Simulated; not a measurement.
# What PBE and CCSD(T) cost for B2Sb

B2Sb has 3 atoms, and is taken here as neutral and with spin multiplicity 2. A run at the CCSD(T)/def2-TZVPP level (112 basis functions) took 9.0 s, on 2 threads of an Intel Xeon 6975P-C (Granite Rapids), building on an earlier run. Every run below took under ten seconds.

Neighbour distances: B–Sb 2.14 Å, B–B 1.53 Å. Single points, run with an electronic-structure code. Settings: unrestricted; no search from other starts. Hardware for each run: 2 threads of an Intel Xeon 6975P-C (Granite Rapids).

| Method | Basis | Energy (hartree) | Correlation energy (hartree) | Wall time | Notes |
| --- | --- | --- | --- | --- | --- |
| BLYP-D4 | def2-TZVP (112 functions) | −289.74011 | – | 1.2 s | core potential; started from an earlier run |
| PBE-D4 | def2-TZVP (112 functions) | −289.72107 | – | 1.3 s | core potential; started from an earlier run |
| B97M-V | def2-TZVP (112 functions) | −289.81846 | – | 3.1 s | core potential; started from an earlier run |
| r²SCAN-D3(BJ)-ATM | def2-TZVP (112 functions) | −289.86122 | – | 3.1 s | core potential |
| HF | STO-3G (37 functions) | −6299.90566 | – | 0.65 s | started from an earlier run |
| B3LYP-D4 | def2-TZVP (112 functions) | −289.88425 | – | 1.6 s | core potential; started from an earlier run |
| HSE06-D4 | def2-TZVP (112 functions) | −289.72729 | – | 1.6 s | core potential; started from an earlier run |
| r²SCANh-D4 | def2-TZVP (112 functions) | −289.84570 | – | 2.4 s | core potential; started from an earlier run |
| B2PLYP | def2-TZVP (112 functions) | −289.53469 | – | 2.6 s | 6 frozen orbitals; core potential; started from an earlier run |
| MP2 | def2-TZVP (112 functions) | −288.95364 | −0.46912 | 1.1 s | 6 frozen orbitals; core potential; started from an earlier run |
| RPA@PBE | def2-TZVP (112 functions) | −289.18979 | −0.75420 | 1.8 s | 6 frozen orbitals; core potential; started from an earlier run |
| CCSD(T) | def2-TZVPP (112 functions) | −289.00039 | −0.51588 | 9.0 s | 6 frozen orbitals; core potential; started from an earlier run |

No ratio to PBE-D4/def2-TZVP is drawn for the higher levels, because of different settings or a start from an earlier run. ⟨S²⟩ of the unrestricted determinant reaches 1.75, against 0.75 for a pure spin state. The T1 diagnostic reaches 0.060, so coupled cluster is less dependable here than usual.

The CCSD(T)/def2-TZVPP run was launched with `dft run in.yaml --threads 2 --pin off --events-out ev --progress --plain --max-ram 4352MiB`.

Times are wall-clock times, each measured once on a shared host, where other jobs can slow it. The times of the program are those of a development build of December 2026. The results hold for the settings shown, and need not be converged.
